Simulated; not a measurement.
# Timings for BSi2H4: PBE, CCSD(T) and more

BSi2H4 has 7 atoms, and is taken here as neutral and with spin multiplicity 2. A run at the CCSD(T)/def2-TZVPP level (171 basis functions) finished in 46 s, on 2 threads of an Arm Neoverse V2. Every run below took under a minute.

Neighbour distances: Si–Si 2.13 Å, B–Si 1.91 Å, Si–H 1.49 Å, H–H 0.75 Å. No bond of normal length joins BSi2H2 and H2, which come within 3.20 Å. Single points, run with an electronic-structure code. Settings: def2-TZVPP (171 functions); unrestricted. Each one ran with 2 threads of an Arm Neoverse V2.
- PBE-D4: 3.2 s; energy −605.73393 hartree
- r²SCAN-D4: 5.5 s; energy −606.00177 hartree
- B3LYP-D4: 3.4 s; energy −606.12207 hartree
- PBE0-D4: 3.1 s; energy −605.78968 hartree
- ωB97M-V: 11 s; energy −605.99073 hartree
- CCSD(T) (11 frozen orbitals): 46 s; energy −605.09647 hartree, correlation energy −0.39701 hartree

No ratio to PBE-D4 is drawn for the higher levels, because of different settings or searches for a lower state.

The CCSD(T) run was launched with `dft run in.yaml --threads 2 --pin off --events-out ev --progress --plain --max-ram 4352MiB`.

Each time is the wall time of a single run on a host shared with other jobs, which makes it rough. The times of the program are those of a development build of December 2026. Unless noted, its times include a search for a lower state from other starts. Results belong to these settings; their convergence is not shown here.
